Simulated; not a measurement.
What PBE and revPBE0 cost for WCl5F

WCl5F has 7 atoms, and is taken here with a charge of +1 and with spin multiplicity 2. A run at the revPBE0-D3(BJ)/def2-TZVPD level (313 basis functions) took 4.1 min, on 4 threads of an Arm Neoverse V2.

Neighbour distances: W–Cl 2.27 to 2.28 Å, W–F 1.85 Å. Single points, computed with an electronic-structure code. Settings: core potential. Each one ran with 4 threads of an Arm Neoverse V2.

Method          Basis                        Energy (hartree)  Wall time  Notes
PBE             def2-mTZVPP (195 functions)  −2466.90502       1.8 min    restricted open-shell; density fitting
revPBE0-D3(BJ)  def2-TZVPD (313 functions)   −2467.51746       4.1 min    unrestricted; also forces

No cost ratio is given, since the runs differ in settings.

The revPBE0-D3(BJ)/def2-TZVPD run was launched with:
    dft run in.yaml --threads 4 --pin off --events-out ev --progress --plain --max-ram 11315MiB

Each time is the wall time of a single run on a shared host, where other jobs can slow it. The program was a development build of December 2026, and later builds may differ in speed. Unless noted, its times include a search for a lower state from other starts. The results hold for the settings shown, and need not be converged.
